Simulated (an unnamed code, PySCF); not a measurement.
# Timings for ZrSiNH5Cl4: PBE, CCSD(T) and more

ZrSiNH5Cl4 has 12 atoms, and is taken here as neutral and with spin multiplicity 1. A run at the CCSD(T)/def2-SVP level (160 basis functions) finished in PySCF, on 4 threads of an Intel Xeon 6975P-C (Granite Rapids).

Neighbour distances include: Zr–Cl 2.35 to 2.36 Å, Zr–N 2.43 Å, Si–N 1.81 Å, Si–H 1.48 to 1.49 Å. Single points, computed with the unnamed code. Settings: def2-TZVPP; core potential.

| Method | Energy (hartree) | Dipole (D) | Wall time | Hardware | Notes |
| --- | --- | --- | --- | --- | --- |
| LDA | −2227.87899 | 4.92 | 2.4 s | 8 threads, Arm Neoverse V2 | also forces |
| PBE-D4 | −2234.62162 | 4.89 | 3.6 s | 8 threads, Arm Neoverse V2 | also forces |
| B97M-V | −2235.03386 | 4.94 | 15 s | 8 threads, Arm Neoverse V2 | also forces |
| r²SCAN-D4 | −2235.42895 | 5.07 | 7.1 s | 8 threads, Arm Neoverse V2 | also forces |
| B3LYP-D4 | −2235.69765 | 5.11 | 8.4 s | 8 threads, Arm Neoverse V2 | also forces |
| PBE0-D4 | −2234.77766 | 5.15 | 8.2 s | 8 threads, Arm Neoverse V2 | also forces |
| ωB97M-V | −2235.35066 | 5.20 | 17 s | 8 threads, Arm Neoverse V2 | also forces |
| PBE-QIDH | −2234.28992 | – | 8.9 s | 8 threads, Arm Neoverse V2 |  |
| MP2 | −2232.76071 | – | 6.1 s | 8 threads, Arm Neoverse V2 |  |
| CCSD(T) | −2232.90697 | – | 14 s | 1 × NVIDIA H100 + 2 threads, AMD EPYC 7R13 (Zen 3) |  |

At the same numerical settings on the same kind of machine, r²SCAN-D4 took about 2.0 times as long as PBE-D4, and ωB97M-V about 4.9 times. No ratio to PBE-D4 is drawn for PBE-QIDH, MP2 or CCSD(T), since the runs differ in hardware or settings.

Neighbour distances include: Zr–Cl 2.35 to 2.36 Å, Zr–N 2.43 Å, Si–N 1.81 Å, Si–H 1.48 to 1.49 Å. Single points, run with PySCF 2.14.0. Settings: density fitting; core potential. Hardware for each run: 4 threads of an Intel Xeon 6975P-C (Granite Rapids).

| Method | Basis | Energy (hartree) | Correlation energy (hartree) | HOMO–LUMO gap (eV) | Dipole (D) | Notes |
| --- | --- | --- | --- | --- | --- | --- |
| PBE-D4 | def2-TZVPP (367 functions) | −2234.62173 | – | 4.47 | 4.89 |  |
| r²SCAN-D4 | def2-TZVPP (367 functions) | −2235.42931 | – | 4.94 | 5.07 |  |
| B3LYP-D4 | def2-TZVPP (367 functions) | −2235.69773 | – | 6.13 | 5.10 |  |
| PBE-QIDH | def2-TZVPP (367 functions) | −2234.28984 | – | – | – | 26 frozen orbitals |
| MP2 | def2-TZVPP (367 functions) | −2232.76047 | −1.46480 | – | – | 26 frozen orbitals |
| CCSD(T) | def2-SVP (160 functions) | −2231.65493 | −1.16445 | – | – | 26 frozen orbitals |

The CCSD(T)/def2-SVP run was launched with `python input.py`.

Each time is the wall time of a single run on a shared host, where other jobs can slow it. Other jobs may have used the GPU too. The times of the unnamed code are those of a development build of December 2026. Unless noted, its times include a search for a lower state from other starts. The results hold for the settings shown, and need not be converged.
